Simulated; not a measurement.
# What PBE and CCSD(T) cost for C4H5

C4H5 has 9 atoms, and is taken here with a charge of +1 and with spin multiplicity 1. A run at the CCSD(T)/def2-TZVPP level (194 basis functions) took 40 s, on 2 threads of an Arm Neoverse V2. Every run below took under a minute.

Neighbour distances: C–C 1.27 to 1.37 Å, C–H 1.09 Å. Single points, run with an electronic-structure code. Settings: def2-TZVPP (194 functions). Hardware for each run: 2 threads of an Arm Neoverse V2.

| Method | Energy (hartree) | Correlation energy (hartree) | HOMO–LUMO gap (eV) | Wall time | Notes |
| --- | --- | --- | --- | --- | --- |
| PBE-D4 | −154.90020 | – | – | 1.6 s |  |
| r²SCAN-D4 | −155.00943 | – | – | 2.7 s |  |
| B3LYP-D4 | −155.12347 | – | – | 1.9 s |  |
| PBE0-D4 | −154.91244 | – | 5.09 | 1.7 s |  |
| ωB97M-V | −155.03035 | – | – | 6.5 s |  |
| CCSD(T) | −154.75214 | −0.65882 | – | 40 s | 4 frozen orbitals |

At the same numerical settings on the same kind of machine, r²SCAN-D4 took about 1.7 times as long as PBE-D4, ωB97M-V about 4.2 times and CCSD(T) about 25 times.

The CCSD(T) run was launched with `dft run in.yaml --threads 2 --pin off --events-out ev --progress --plain --max-ram 4352MiB`.

Each time is the wall time of a single run on a host shared with other jobs, which makes it rough. The times of the program are those of a development build of December 2026. Unless noted, its times include a search for a lower state from other starts. The results hold for the settings shown, and need not be converged.
